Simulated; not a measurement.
# N2HO3: results and run times by method

N2HO3 (SMILES N#[O+].O=NO) has 6 atoms, and is taken here with a charge of +1 and with spin multiplicity 1. A run at the CCSD(T)/def2-SVP level (75 basis functions) finished in 9.3 s, on 1 thread of an Intel Xeon at 2.5 GHz (Skylake/Cascade Lake). Every run below took under ten seconds.

Neighbour distances: N–O 1.10 to 1.28 Å, O–H 0.99 Å. No bond of normal length joins NO and NHO2, which come within 1.87 Å. Single points, computed with an electronic-structure code. Settings: def2-SVP (75 functions). Each one ran with 1 thread of an Intel Xeon at 2.5 GHz (Skylake/Cascade Lake).

| Method | Energy (hartree) | Correlation energy (hartree) | Wall time | Notes |
| --- | --- | --- | --- | --- |
| PBE-D4 | −334.71165 | – | 2.1 s |  |
| SVWN5 | −332.58967 | – | 1.3 s |  |
| B97M-V | −334.91783 | – | 7.5 s |  |
| HF | −333.27327 | – | 1.2 s |  |
| B3LYP | −335.01104 | – | 2.6 s |  |
| HSE06 | −334.64711 | – | 3.3 s |  |
| ωB97M-V | −334.92476 | – | 6.9 s |  |
| B2PLYP | −334.73435 | – | 5.1 s | 5 frozen orbitals |
| MP2 | −334.16880 | −0.89552 | 2.0 s | 5 frozen orbitals |
| RPA@PBE | −334.52715 | −1.32113 | 4.5 s | 5 frozen orbitals |
| CCSD(T) | −334.20473 | −0.93146 | 9.3 s | 5 frozen orbitals |

On like hardware and at like settings, B2PLYP took about 2.4 times as long as PBE-D4, MP2 about as long and RPA@PBE about 2.1 times. No ratio to PBE-D4 is drawn for HSE06 or CCSD(T), because of different settings or possibly different loads on the hosts. MP2 gives 96 % of the correlation energy of CCSD(T).

The CCSD(T) run was launched with `dft run run.yaml --threads 1 --pin off --max-ram 2610MiB --events-out events.jsonl --progress --plain --runs-dir runs`.

Times are wall-clock times, each measured once on a shared host, where other jobs can slow it. The program was a development build of December 2026, and later builds may differ in speed. Unless noted, its times include a search for a lower state from other starts. Results belong to these settings; their convergence is not shown here.
